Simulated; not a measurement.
# Timings for C3H6AlI: PBE, CCSD(T) and more

C3H6AlI has 11 atoms, and is taken here as neutral and with spin multiplicity 1. A run at the CCSD(T)/def2-TZVPP level (269 basis functions) needed 5.1 min, on 4 threads of an Arm Neoverse V1. Every run below took under ten minutes.

Neighbour distances include: Al–I 2.94 Å, C–I 2.15 Å, Al–C 2.01 Å, C–C 1.32 to 1.47 Å. Single points, run with an electronic-structure code. Settings: core potential. Each one ran with 4 threads of an Arm Neoverse V1.

| Method | Basis | Energy (hartree) | Correlation energy (hartree) | HOMO–LUMO gap (eV) | Dipole (D) | Wall time | Notes |
| --- | --- | --- | --- | --- | --- | --- | --- |
| PBE-D4 | def2-TZVPP (269 functions) | −657.77911 | – | 3.53 | 1.76 | 3.1 s | also forces |
| r²SCAN-D4 | def2-TZVPP (269 functions) | −658.10043 | – | 3.93 | 1.82 | 6.5 s | also forces |
| PBE0-D4 | def2-TZVPP (269 functions) | −657.84163 | – | 5.49 | – | 4.1 s |  |
| ωB97M-V | def2-TZVPP (269 functions) | −657.98404 | – | 9.52 | 1.77 | 15 s | also forces |
| ωB97X-V | def2-TZVPP (269 functions) | −657.99446 | – | 9.79 | – | 11 s |  |
| B2PLYP | def2-TZVPP (269 functions) | −657.68491 | – | – | – | 8.0 s | 12 frozen orbitals |
| MP2 | def2-QZVPP (503 functions) | −656.99065 | −1.29453 | – | – | 30 s | 12 frozen orbitals |
| CCSD(T) | def2-TZVPP (269 functions) | −656.81330 | −1.13083 | – | – | 5.1 min | 12 frozen orbitals |

On like hardware and at like settings, r²SCAN-D4/def2-TZVPP took about 2.1 times as long as PBE-D4/def2-TZVPP, and ωB97M-V/def2-TZVPP about 4.8 times. No ratio to PBE-D4/def2-TZVPP is drawn for the other higher levels, since the runs differ in settings.

The CCSD(T)/def2-TZVPP run was launched with `dft run in.yaml --threads 4 --pin off --events-out ev --progress --plain --max-ram 10444MiB`.

Each time is the wall time of a single run on a shared host, where other jobs can slow it. The program was a development build of December 2026, and later builds may differ in speed. Unless noted, its times include a search for a lower state from other starts. Results belong to these settings; their convergence is not shown here.
